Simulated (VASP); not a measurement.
Timings for Ca4Zr4N4O4: PBEsol and r²SCAN

The system is an interface cell of composition Ca4Zr4N4O4. A run at the r²SCAN+rVV10 level (16 atoms, 8×8×1 k mesh) took 62 min in VASP, with 1 MPI rank on an AMD EPYC (Zen 5).

Starting cell: 16 atoms, edges of 3.371, 3.371 and 28.054 Å, angles of 90°. Relaxation of the atoms, run with VASP 6.6.1. Settings: plane waves to 520 eV with PAW (Ca_sv, N, O, Zr_sv); a 10×10×1 k mesh; no spin polarisation. PBEsol took 56 min with 1 MPI rank on an AMD EPYC (Zen 5). Result: no gap.

Another structure of this composition: 16 atoms, edges of 3.380, 3.380 and 28.110 Å, angles of 90°. Single point with forces and stress, computed with VASP 6.6.1. Settings: plane waves to 580 eV with PAW (Ca_sv, N, O, Zr_sv); an 8×8×1 k mesh; no spin polarisation. r²SCAN+rVV10 took 62 min with 1 MPI rank on an AMD EPYC (Zen 5). Result: no gap, largest force 0.123 eV/Å.

The time of r²SCAN+rVV10 includes a first step with PBE, which took 21 min.

Each step of the r²SCAN+rVV10 run was launched with:
    mpirun -np 1 vasp_std > vasp.out

Times are wall-clock times, each measured once on a shared host, where other jobs can slow it. The results hold for the settings shown, and need not be converged.
